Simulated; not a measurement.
# What PBE and HSE06 cost for BeGa15N16H

The system is a supercell of composition BeGa15N16H. A run at the HSE06 level (33 atoms, 1×1×1 shifted k mesh) finished in 46 s, on 8 threads of an Arm Neoverse V1, building on an earlier run. Every run below took under a minute.

Cell: 33 atoms, edges of 6.437, 6.437 and 10.487 Å, angles of 90°, 90° and 120°, 11.40 Å³ per atom. Single points with forces, computed with an electronic-structure code. Settings: a 1×1×1 shifted k mesh; no spin polarisation. Each one ran with 8 threads of an Arm Neoverse V1.

| Method | Basis | Gap (eV) | Largest force (eV/Å) | Wall time | Notes |
| --- | --- | --- | --- | --- | --- |
| PBE | PAW (an earlier set), 550 eV | 4.48 | 0.024 | 5.1 s |  |
| r²SCAN | PAW (an earlier set), 500 eV | 4.98 | 0.368 | 9.0 s |  |
| HSE06 | PAW (an earlier set), 420 eV | 5.95 | 0.411 | 46 s | started from an earlier run; also populations and analysis of states |

No ratio to PBE is drawn for r²SCAN or HSE06, since the runs differ in settings. At one k point in this cell, the results of HSE06 may be off.

The HSE06 run was launched with `dft run input.yaml --threads 8 --pin off --max-ram 19783MiB --backend cpu --events-out ev --progress --plain --runs-dir out`.

Times are wall-clock times, each measured once on a host shared with other jobs, which makes it rough. The program was a development build of December 2026, and later builds may differ in speed. Gaps lie between the cell's highest filled and lowest empty level on the k mesh. The 1×1×1 mesh is coarse, and a denser one would cost more. Results belong to these settings; their convergence is not shown here.
